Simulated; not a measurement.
# C3H2BrFN2: results and run times by method

C3H2BrFN2 (SMILES Fc1c[nH]nc1Br) has 9 atoms, and is taken here as neutral and with spin multiplicity 1. A run at the CCSD(T)/def2-SVP level (126 basis functions) needed 71 s, on 2 threads of an Intel Xeon at 2.5 GHz (Skylake/Cascade Lake).

Neighbour distances include: C–Br 1.86 Å, C–F 1.32 Å, N–N 1.34 Å, C–N 1.33 to 1.36 Å. Single points, computed with an electronic-structure code. Each run used 2 threads of an Intel Xeon at 2.5 GHz (Skylake/Cascade Lake).

| Method | Basis | Energy (hartree) | Correlation energy (hartree) | Wall time | Notes |
| --- | --- | --- | --- | --- | --- |
| MP2 | def2-TZVPP (262 functions) | −2896.98396 | −1.39419 | 34 s | 15 frozen orbitals |
| CCSD(T) | def2-SVP (126 functions) | −2896.07668 | −1.18369 | 71 s | 15 frozen orbitals |

No ratio is drawn from the two times, since the runs differ in settings.

Another geometry was used too. Neighbour distances include: C–Br 1.87 Å, C–F 1.33 Å, N–N 1.32 Å, C–N 1.32 to 1.35 Å. Single point, computed with an electronic-structure code. Settings: def2-SVP (126 functions); no search from other starts. r²SCAN-D4 took 5.7 s on 2 threads of an Intel Xeon at 2.5 GHz (Skylake/Cascade Lake). Result: energy −2898.25680 hartree, HOMO–LUMO gap 5.43 eV.

The CCSD(T)/def2-SVP run was launched with `dft run input.yaml --threads 2 --pin off --max-ram 5220MiB --events-out events.jsonl --progress --plain --runs-dir runs`.

Times are wall-clock times, each measured once on a shared host, where other jobs can slow it. The program was a development build of December 2026, and later builds may differ in speed. Unless noted, its times include a search for a lower state from other starts. The results hold for the settings shown, and need not be converged.
